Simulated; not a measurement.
# Timings for Si2NH5O: r²SCAN and r²SCAN50

Si2NH5O has 9 atoms, and is taken here as neutral and with spin multiplicity 3, which need not be its ground state. A run at the r²SCAN50-D4/cc-pVDZ level (89 basis functions) needed 19 s, on 2 threads of an Arm Neoverse V1.

Neighbour distances include: Si–O 1.67 Å, Si–N 1.72 to 1.75 Å, Si–H 1.48 to 1.49 Å, O–H 0.96 Å. Single point with forces, computed with an electronic-structure code. Settings: cc-pVDZ (89 functions); restricted open-shell. r²SCAN50-D4 took 19 s on 2 threads of an Arm Neoverse V1. Result: energy −711.74623 hartree, dipole 1.96 D.

Another geometry was used too. Neighbour distances include: Si–O 1.63 Å, Si–N 1.73 Å, Si–H 1.46 to 1.47 Å, O–H 0.96 Å. Single point, computed with an electronic-structure code. Settings: def2-SVP (89 functions); unrestricted; no search from other starts. r²SCAN-D4 took 4.8 s on 2 threads of an Arm Neoverse N1. Result: energy −711.49572 hartree.

The r²SCAN50-D4/cc-pVDZ run was launched with `dft run in.yaml --threads 2 --pin off --events-out ev --progress --plain --max-ram 4352MiB`.

Each time is the wall time of a single run on a shared host, where other jobs can slow it. The times of the program are those of a development build of December 2026. Unless noted, its times include a search for a lower state from other starts. The results hold for the settings shown, and need not be converged.
